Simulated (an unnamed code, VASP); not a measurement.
# What PBE and G₀W₀@PBE cost for Li3P

The system is a crystal of composition Li3P. A run at the G₀W₀@PBE level (4 atoms, 4×4×4 k mesh) needed 91 s in the unnamed code, on 2 threads of an Arm Neoverse V1.

Cell: 4 atoms, space group Fm-3m, edges of 4.194 Å, angles of 60°, 13.04 Å³ per atom. Single points, run with the unnamed code. Settings: no spin polarisation.

| Method | Basis | k mesh | Gap (eV) | Pressure (GPa) | Correlation energy (eV/atom) | Wall time | Hardware | Notes |
| --- | --- | --- | --- | --- | --- | --- | --- | --- |
| PBE | PAW, 420 eV | 6×6×6 | 1.51 | 0.1 | – | 0.69 s | 4 threads, Arm Neoverse N1 | also forces and stress |
| r²SCAN | PAW, 500 eV | 6×6×6 | 1.93 | 0.0 | – | 1.3 s | 2 threads, Arm Neoverse V1 | also forces and stress |
| HSE06 | PAW, 420 eV | 4×4×4 | 2.16 | −0.6 | – | 6.4 s | 4 threads, Arm Neoverse N1 | also forces and stress |
| HSE06 | PAW, 420 eV | 6×6×6 | 2.16 | −0.7 | – | 64 s | 2 threads, Arm Neoverse V1 | also forces, stress and bands on a path |
| PBE0 | PAW, 420 eV | 6×6×6 | 2.82 | −0.7 | – | 67 s | 2 threads, Arm Neoverse V1 | also forces, stress, bands on a path and fields on a grid |
| RPA@PBE | norm-conserving potentials, 1034 eV | 4×4×4 | – | – | −3.884 | 37 s | 1 × NVIDIA H100 + 2 threads, AMD EPYC 7R13 (Zen 3) | response to 194 eV, extrapolated |
| G₀W₀@PBE | PAW, 420 eV | 4×4×4 | 2.37 | – | – | 91 s | 2 threads, Arm Neoverse V1 | 386 empty bands; screening to 220 eV; contour deformation |

No ratio to PBE is drawn for the higher levels, since the runs differ in hardware or settings. The gap is 0.65 eV wider with HSE06 (6×6×6 mesh) than with PBE. The 2.37 eV of G₀W₀@PBE is a quasiparticle gap; its starting point has 1.50 eV.

The starting cell is the same as above. Relaxation of cell and atoms, run with VASP 6.6.1. Settings: plane waves to 750 eV with PAW (Li_sv, P); a 4×4×4 k mesh; no spin polarisation. HSE06 result: relaxed volume 12.82 Å³/atom, gap 2.18 eV.

HSE06 includes a first relaxation with PBE.

Starting cell: 4 atoms, space group Fm-3m, edges of 4.197 Å, angles of 60°, 13.07 Å³ per atom. Relaxations of cell and atoms, run with the unnamed code. Settings: a 6×6×6 k mesh; no spin polarisation. Hardware for each run: 2 threads of an Arm Neoverse V1.

| Method | Basis | Relaxed volume (Å³/atom) | Gap (eV) | Wall time |
| --- | --- | --- | --- | --- |
| LDA | PAW, 420 eV | 12.20 | 1.53 | 2.0 s |
| r²SCAN | PAW, 500 eV | 13.04 | 1.93 | 3.1 s |

No ratio is drawn from the two times, since the runs differ in settings.

The G₀W₀@PBE run was launched with `dft run input.yaml --threads 2 --pin off --max-ram 2211MiB --backend cpu --events-out ev --progress --plain --runs-dir out`.

Each time is the wall time of a single run on a host shared with other jobs, which makes it rough. Other jobs may have used the GPU too. The times of the unnamed code are those of a development build of December 2026. Gaps are read on the k mesh, which can miss the band edges. The results hold for the settings shown, and need not be converged.
